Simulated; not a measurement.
# Timings for GeHSe: PBE, CCSDTQ and more

GeHSe has 3 atoms, and is taken here as neutral and with spin multiplicity 4, which need not be its ground state. A run at the CCSDTQ/cc-pVDZ level (59 basis functions) finished in 67 s, on one NVIDIA H100 GPU and 2 threads of an AMD EPYC 7R13 (Zen 3).

Neighbour distances: Ge–Se 2.34 Å, Se–H 1.48 Å. Single points, run with an electronic-structure code. Settings: cc-pVDZ (59 functions); unrestricted.

| Method | Energy (hartree) | Correlation energy (hartree) | Dipole (D) | Wall time | Hardware | Notes |
| --- | --- | --- | --- | --- | --- | --- |
| PBE | −4478.31168 | – | – | 4.6 s | 1 thread, AMD EPYC 7R13 (Zen 3) |  |
| r²SCAN | −4478.96591 | – | 1.04 | 12 s | 1 thread, AMD EPYC 7R13 (Zen 3) | also forces |
| HF | −4475.66257 | – | – | 3.9 s | 1 thread, AMD EPYC 7R13 (Zen 3) |  |
| B3LYP | −4479.06566 | – | – | 9.5 s | 1 thread, AMD EPYC 7R13 (Zen 3) |  |
| r²SCAN0 | −4478.94345 | – | – | 8.0 s | 1 thread, AMD EPYC 7R13 (Zen 3) |  |
| ωB97M-V | −4478.73474 | – | 1.13 | 18 s | 1 thread, AMD EPYC 7R13 (Zen 3) | also forces |
| B2PLYP | −4478.14067 | – | – | 4.3 s | 1 thread, AMD EPYC 7R13 (Zen 3) | 28 frozen orbitals |
| RPA@PBE | −4475.92854 | −0.29953 | – | 8.0 s | 1 thread, AMD EPYC 7R13 (Zen 3) | 28 frozen orbitals |
| CCSD(T) | −4475.85128 | −0.18871 | – | 12 s | 1 thread, AMD EPYC 7R13 (Zen 3) | 28 frozen orbitals; also forces |
| CCSDT(Q) | −4475.85256 | −0.18999 | – | 27 s | 1 thread, AMD EPYC 7R13 (Zen 3) | 28 frozen orbitals |
| CCSDTQ | −4475.85257 | −0.19000 | – | 67 s | 1 × NVIDIA H100 + 2 threads, AMD EPYC 7R13 (Zen 3) | 28 frozen orbitals |

No ratio to PBE is drawn for the higher levels, because of different hardware or settings or searches for a lower state. CCSDTQ lies 1.29 millihartree below CCSD(T).

The CCSDTQ run was launched with `dft run in.yaml --threads 2 --pin off --events-out ev --progress --plain --max-ram 24576MiB --backend cuda --devices 0, --max-vram 18GiB`.

Times are wall-clock times, each measured once on a shared host, where other jobs can slow it. Other jobs may have used the GPU too. The times of the program are those of a development build of December 2026. Unless noted, its times include a search for a lower state from other starts. Results belong to these settings; their convergence is not shown here.
